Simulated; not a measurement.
# Timings for LiAu: PBE, r²SCAN and more

The system is a crystal of composition LiAu. A run at the r²SCAN level (2 atoms, 18×18×18 k mesh) needed 30 s, on 1 thread of an Arm Neoverse V2.

Cell: 2 atoms, space group Pm-3m, edges of 3.126 Å, angles of 90°, 15.27 Å³ per atom. Single points with forces, stress, bands on a path, DOS, Bader charges and populations, computed with an electronic-structure code. Settings: an 18×18×18 k mesh; no spin polarisation. Each run used 1 thread of an Arm Neoverse V2.

| Method | Basis | Gap (eV) | Pressure (GPa) | Wall time | Notes |
| --- | --- | --- | --- | --- | --- |
| LDA | PAW, 420 eV | none | −6.7 | 20 s | also fields on a grid |
| PBE | PAW, 420 eV | none | 0.0 | 20 s | also fields on a grid |
| r²SCAN | PAW, 500 eV | none | −1.8 | 30 s |  |

No ratio to PBE is drawn for r²SCAN, since the runs differ in settings.

Starting cell: 2 atoms, space group Pm-3m, edges of 3.337 Å, angles of 90°, 18.57 Å³ per atom. Relaxation of cell and atoms, computed with an electronic-structure code. Settings: plane waves to 500 eV with PAW; a 12×12×12 k mesh; no spin polarisation. r²SCAN took 71 s on 1 thread of an Arm Neoverse N1. Result: relaxed volume 14.75 Å³/atom, no gap.

The r²SCAN (single point) run was launched with `dft run input.yaml --threads 1 --pin off --max-ram 2560MiB --backend cpu --events-out ev --progress --plain --runs-dir out`.

Times are wall-clock times, each measured once on a shared host, where other jobs can slow it. The times of the program are those of a development build of December 2026. Results belong to these settings; their convergence is not shown here.
